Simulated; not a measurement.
# The cost of calculations on C22H14S

C22H14S has 37 atoms, and is taken here with a charge of −1 and with spin multiplicity 2. A run at the B3LYP-D4/def2-TZVP level (803 basis functions) took 25 s, on one NVIDIA H100 GPU and 2 threads of an AMD EPYC 7R13 (Zen 3), building on an earlier run. Every run below took under a minute.

Neighbour distances: C–S 1.77 Å, C–C 1.22 to 1.43 Å, S–H 1.35 Å, C–H 1.09 Å. Single points, run with an electronic-structure code. Settings: def2-TZVP (803 functions); unrestricted; no search from other starts; density fitting. Each one ran with one NVIDIA H100 GPU and 2 threads of an AMD EPYC 7R13 (Zen 3).

| Method | Energy (hartree) | Wall time | Notes |
| --- | --- | --- | --- |
| PBE-D4 | −1243.98522 | 24 s | started from an earlier run |
| B3LYP-D4 | −1245.28962 | 25 s | started from an earlier run |
| PBE0-D4 | −1244.06269 | 37 s |  |

No ratio to PBE-D4 is drawn for B3LYP-D4 or PBE0-D4, because of different settings or a start from an earlier run. The highest filled level lies above zero in at least one run, where the extra charge is then held only by the finite basis.

The B3LYP-D4 run was launched with `dft run in.yaml --threads 2 --pin off --events-out ev --progress --plain --max-ram 32768MiB --backend cuda --devices 0, --max-vram 18GiB`.

Each time is the wall time of a single run on a shared host, where other jobs can slow it. Other jobs may have used the GPU too. The program was a development build of December 2026, and later builds may differ in speed. Results belong to these settings; their convergence is not shown here.
